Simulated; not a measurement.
# Zr2S6 at 2 levels of theory: results, times and hardware

The system is a slab of composition Zr2S6. A run at the r²SCAN level (8 atoms, 8×6×1 k mesh) needed 63 s, on 2 threads of an Intel Xeon 6975P-C (Granite Rapids).

Cell: 8 atoms, edges of 3.610, 5.101 and 37.863 Å, angles of 90°. Single points with forces, stress, bands on a path and populations, computed with an electronic-structure code. Settings: an 8×6×1 k mesh; no spin polarisation. Each one ran with 2 threads of an Intel Xeon 6975P-C (Granite Rapids).
- PBE-D3(BJ) (plane waves to 420 eV with PAW; also DOS and Bader charges): 99 s; gap 1.08 eV, largest force 0.003 eV/Å
- r²SCAN (plane waves to 500 eV with PAW; also fields on a grid): 63 s; gap 1.44 eV, largest force 0.307 eV/Å

No cost ratio is given, since the runs differ in settings.

The r²SCAN run was launched with `dft run input.yaml --threads 2 --pin off --max-ram 5120MiB --backend cpu --events-out ev --progress --plain --runs-dir out`.

Times are wall-clock times, each measured once on a host shared with other jobs, which makes it rough. The program was a development build of December 2026, and later builds may differ in speed. Gaps lie between the cell's highest filled and lowest empty level on the k mesh. Results belong to these settings; their convergence is not shown here.
